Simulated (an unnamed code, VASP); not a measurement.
# Timings for Ti16O31: HSE06

The system is a supercell of composition Ti16O31. A run at the HSE06 level (47 atoms, 1×1×1 shifted k mesh) took 22 s in the unnamed code, on one NVIDIA H100 GPU and 4 threads of an AMD EPYC 7R13 (Zen 3).

Cell: 47 atoms, edges of 10.936 Å, angles of 139.7°, 139.7° and 58.4°, 11.55 Å³ per atom. Single point with forces, populations and analysis of states, run with the unnamed code. Settings: plane waves to 420 eV with PAW; a 1×1×1 shifted k mesh; no spin polarisation; symmetry off. HSE06 took 22 s on one NVIDIA H100 GPU and 4 threads of an AMD EPYC 7R13 (Zen 3). Result: gap 1.99 eV, largest force 0.365 eV/Å.

At one k point in this cell, the results of HSE06 may be off.

Another structure of this composition: 47 atoms, edges of 7.136, 7.136 and 10.924 Å, angles of 71.5°, 71.5° and 80.1°, 10.62 Å³ per atom. Single point with forces, stress and populations, run with VASP 6.6.1. Settings: plane waves to 520 eV with PAW (O, Ti_sv); a 2×2×1 k mesh; spin-polarised; PBE. Result: no gap, pressure 7.7 GPa, largest force 0.233 eV/Å.

The HSE06 run was launched with `dft run in.yaml --threads 4 --pin off --max-ram 38950MiB --runs-dir r --events-out ev --progress --plain --backend cuda --devices 0, --max-vram 37GiB`.

Each time is the wall time of a single run on a shared host, where other jobs can slow it. Other jobs may have used the GPU too. The times of the unnamed code are those of a development build of December 2026. Gaps lie between the cell's highest filled and lowest empty level on the k mesh. The 1×1×1 and 2×2×1 meshes are coarse, and a denser one would cost more. Results belong to these settings; their convergence is not shown here.
